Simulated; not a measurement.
# What HF and r²SCAN cost for C7H8OSi

C7H8OSi (SMILES O=[SiH]Cc1ccccc1) has 17 atoms, and is taken here as neutral and with spin multiplicity 1. A run at the r²SCAN-D4/def2-SVP level (170 basis functions) finished in 1.2 s, on 8 threads of an Intel Xeon Platinum 8488C (Sapphire Rapids).

Neighbour distances include: Si–O 1.51 Å, Si–C 1.90 Å, C–C 1.38 to 1.50 Å, Si–H 1.46 Å. Single points, run with an electronic-structure code. Each one ran with 8 threads of an Intel Xeon Platinum 8488C (Sapphire Rapids).

| Method | Basis | Energy (hartree) | HOMO–LUMO gap (eV) | Wall time | Notes |
| --- | --- | --- | --- | --- | --- |
| r²SCAN-D4 | def2-SVP (170 functions) | −635.70810 | 4.15 | 1.2 s | no search from other starts |
| HF | STO-3G (57 functions) | −625.85481 | – | 0.24 s |  |

No ratio is drawn from the two times, since the runs differ in settings.

The r²SCAN-D4/def2-SVP run was launched with `dft run input.yaml --threads 8 --pin off --max-ram 13920MiB --events-out events.jsonl --progress --plain --runs-dir runs`.

Each time is the wall time of a single run on a host shared with other jobs, which makes it rough. The program was a development build of December 2026, and later builds may differ in speed. Unless noted, its times include a search for a lower state from other starts. Results belong to these settings; their convergence is not shown here.
